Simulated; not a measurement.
# C2H2ClFNa at 2 levels of theory: results, times and hardware

C2H2ClFNa (SMILES [CH2][C]1(F)[Na]<-[Cl]1) has 7 atoms, and is taken here as neutral and with spin multiplicity 2. A run at the r²SCAN-D4/def2-SVP level (85 basis functions) finished in 7.2 s, on 1 thread of an Arm Neoverse V2. Every run below took under ten seconds.

Neighbour distances include: Na–Cl 2.69 Å, C–Cl 1.79 Å, Na–C 2.61 Å, C–F 1.39 Å. Single points, run with an electronic-structure code. Settings: unrestricted. Hardware for each run: 1 thread of an Arm Neoverse V2.

| Method | Basis | Energy (hartree) | Wall time | Notes |
| --- | --- | --- | --- | --- |
| r²SCAN-D4 | def2-SVP (85 functions) | −799.20048 | 7.2 s | no search from other starts |
| HF | STO-3G (35 functions) | −788.34308 | 0.28 s |  |

No ratio is drawn from the two times, since the runs differ in settings.

The r²SCAN-D4/def2-SVP run was launched with `dft run input.yaml --threads 1 --pin off --max-ram 2610MiB --events-out events.jsonl --progress --plain --runs-dir runs`.

Each time is the wall time of a single run on a shared host, where other jobs can slow it. The program was a development build of December 2026, and later builds may differ in speed. Unless noted, its times include a search for a lower state from other starts. The results hold for the settings shown, and need not be converged.
